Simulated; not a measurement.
# BeSi27C27 at 2 levels of theory: results, times and hardware

The system is a supercell of composition BeSi27C27 with a charge of +1 per cell. A run at the HSE06 level (55 atoms, 1×1×1 shifted k mesh) took 62 s, on 8 threads of an Intel Xeon Platinum 8488C (Sapphire Rapids), building on an earlier run. Every run below took under five minutes.

Cell: 55 atoms, edges of 9.291 Å, angles of 60°, 10.31 Å³ per atom. Single points with forces, run with an electronic-structure code. Settings: spin-polarised; total moment held. Each one ran with 8 threads of an Intel Xeon Platinum 8488C (Sapphire Rapids).
- r²SCAN (plane waves to 500 eV with PAW (an earlier set); 2×2×2 shifted mesh): 27 s; no gap, largest force 0.122 eV/Å, net moment 1.00 μB
- HSE06 (plane waves to 420 eV with PAW (an earlier set); 1×1×1 shifted mesh; started from an earlier run; also populations, field gradients and analysis of states): 62 s; largest force 0.309 eV/Å

No ratio is drawn from the two times, since the runs differ in settings. At one k point in this cell, the results of HSE06 may be off.

The HSE06 run was launched with `dft run input.yaml --threads 8 --pin off --max-ram 18841MiB --backend cpu --events-out ev --progress --plain --runs-dir out`.

Times are wall-clock times, each measured once on a shared host, where other jobs can slow it. The program was a development build of December 2026, and later builds may differ in speed. With spin, its times can include a search for a lower state. The 1×1×1 mesh is coarse, and a denser one would cost more. The results hold for the settings shown, and need not be converged.
